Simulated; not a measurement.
# BGePH2 at 2 levels of theory: results, times and hardware

BGePH2 (SMILES B[P+]#[Ge-]) has 5 atoms, and is taken here as neutral and with spin multiplicity 1. A run at the r²SCAN-D4/def2-SVP level (74 basis functions) finished in 1.2 s, on 2 threads of an Arm Neoverse V1. Every run below took under ten seconds.

Neighbour distances: Ge–P 2.13 Å, B–P 1.84 Å, B–H 1.17 Å. Single points, run with an electronic-structure code. Each run used 2 threads of an Arm Neoverse V1.

| Method | Basis | Energy (hartree) | Wall time | Notes |
| --- | --- | --- | --- | --- |
| r²SCAN-D4 | def2-SVP (74 functions) | −2443.92745 | 1.2 s | no search from other starts |
| HF | STO-3G (34 functions) | −2414.11092 | 0.14 s |  |

No cost ratio is given, since the runs differ in settings.

The r²SCAN-D4/def2-SVP run was launched with `dft run input.yaml --threads 2 --pin off --max-ram 4350MiB --events-out events.jsonl --progress --plain --runs-dir runs`.

Times are wall-clock times, each measured once on a host shared with other jobs, which makes it rough. The times of the program are those of a development build of December 2026. Unless noted, its times include a search for a lower state from other starts. Results belong to these settings; their convergence is not shown here.
